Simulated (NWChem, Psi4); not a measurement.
# How long does MP2 take for C2H3Sn?

C2H3Sn (SMILES C#[C][SnH2]) has 6 atoms, and is taken here as neutral and with spin multiplicity 2. A run at the MP2/def2-SVPD level (96 basis functions) took 8.1 s in Psi4, on 1 thread of an Intel Xeon Platinum 8259CL (Cascade Lake).

Neighbour distances: Sn–C 2.08 Å, C–C 1.21 Å, Sn–H 1.71 Å, C–H 1.07 Å. Single points, run with Psi4 1.11. Settings: unrestricted.

| Method | Basis | Energy (hartree) | Correlation energy (hartree) | Dipole (D) | Wall time | Hardware | Notes |
| --- | --- | --- | --- | --- | --- | --- | --- |
| PBE | def2-TZVP (130 functions) | −292.11117 | – | 0.34 | 61 s | 1 thread, Intel Xeon Platinum 8375C (Ice Lake) | core potential |
| r²SCAN | STO-3G (40 functions) | −6042.42655 | – | 1.32 | 23 s | 1 thread, AMD EPYC 7B13 (Zen 3) |  |
| HF | STO-3G (40 functions) | −6039.74555 | – | 1.67 | 3.9 s | 1 thread, Intel Xeon Platinum 8375C (Ice Lake) | also forces |
| B3LYP | def2-SVPD (96 functions) | −292.20560 | – | 0.40 | 37 s | 1 thread, AMD EPYC 7B13 (Zen 3) | core potential; also forces |
| PBE0 | def2-SVP (69 functions) | −292.03031 | – | 0.39 | 16 s | 1 thread, Intel Xeon 6975P-C (Granite Rapids) | core potential; also forces |
| MP2 | def2-SVPD (96 functions) | −291.02689 | −0.36345 | – | 8.1 s | 1 thread, Intel Xeon Platinum 8259CL (Cascade Lake) | 6 frozen orbitals; Cholesky decomposition; core potential; density fitting for correlation |

No ratio to PBE/def2-TZVP is drawn for the higher levels, since the runs differ in hardware and settings. ⟨S²⟩ of the unrestricted determinant reaches 0.98, against 0.75 for a pure spin state.

The geometry is the same as above. Single points with forces, computed with NWChem 7.3.0. Settings: unrestricted. Hardware for each run: 1 thread of an Intel Xeon Platinum 8488C (Sapphire Rapids).

| Method | Basis | Energy (hartree) | Dipole (D) | Notes |
| --- | --- | --- | --- | --- |
| PBE | def2-TZVP (130 functions) | −292.11117 | 0.34 | core potential |
| r²SCAN | STO-3G (40 functions) | −6042.42356 | 1.32 |  |
| HF | STO-3G (40 functions) | −6039.74555 | – |  |
| TPSSh | STO-3G (40 functions) | −6042.13297 | – |  |

No ratio to PBE/def2-TZVP is drawn for r²SCAN/STO-3G or TPSSh/STO-3G, since the runs differ in settings. ⟨S²⟩ of the unrestricted determinant reaches 0.98, against 0.75 for a pure spin state. A busy host probably lengthened the run of TPSSh/STO-3G.

The MP2/def2-SVPD run was launched with `psi4 -i calc.inp -o calc.out -n 1`.

Times are wall-clock times, each measured once on a shared host, where other jobs can slow it. The results hold for the settings shown, and need not be converged.
